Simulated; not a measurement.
C2H9ClSi2: results and run times by method

C2H9ClSi2 (SMILES C[SiH](C)[SiH2]Cl) has 14 atoms, and is taken here as neutral and with spin multiplicity 1. A run at the CCSD(T)/def2-TZVPP level (314 basis functions) took 4.2 s, on one NVIDIA H100 GPU and 2 threads of an AMD EPYC 7R13 (Zen 3). Every run below took under ten seconds.

Neighbour distances include: Si–Cl 2.08 Å, Si–Si 2.34 Å, Si–C 1.87 Å, Si–H 1.49 Å. Single points, computed with an electronic-structure code. Hardware for each run: one NVIDIA H100 GPU and 2 threads of an AMD EPYC 7R13 (Zen 3).

Method     Basis                       Energy (hartree)  Correlation energy (hartree)  HOMO–LUMO gap (eV)  Dipole (D)  Wall time  Notes
PBE-D4     def2-TZVPP (314 functions)  −1120.34640       –                             5.33                1.71        3.1 s      also forces
r²SCAN-D4  def2-TZVPP (314 functions)  −1120.81640       –                             5.90                1.75        3.6 s      also forces
B3LYP-D4   def2-TZVPP (314 functions)  −1121.03371       –                             6.98                1.75        3.3 s      also forces
PBE0-D4    def2-TZVPP (314 functions)  −1120.46165       –                             7.34                –           3.5 s
ωB97X-V    def2-TZVPP (314 functions)  −1120.76874       –                             11.65               –           3.0 s
B2PLYP     def2-TZVPP (314 functions)  −1120.49179       –                             –                   –           3.8 s      17 frozen orbitals
MP2        def2-QZVPP (594 functions)  −1119.37027       −0.85716                      –                   –           3.2 s      17 frozen orbitals
CCSD(T)    def2-TZVPP (314 functions)  −1119.38452       −0.90589                      –                   –           4.2 s      17 frozen orbitals

No ratio to PBE-D4/def2-TZVPP is drawn for the higher levels, because of different settings or a GPU on a shared host.

The CCSD(T)/def2-TZVPP run was launched with:
    dft run in.yaml --threads 2 --pin off --events-out ev --progress --plain --max-ram 22528MiB --backend cuda --devices 0, --max-vram 18GiB

Times are wall-clock times, each measured once on a shared host, where other jobs can slow it. Other jobs may have used the GPU too. The program was a development build of December 2026, and later builds may differ in speed. Unless noted, its times include a search for a lower state from other starts. Results belong to these settings; their convergence is not shown here.
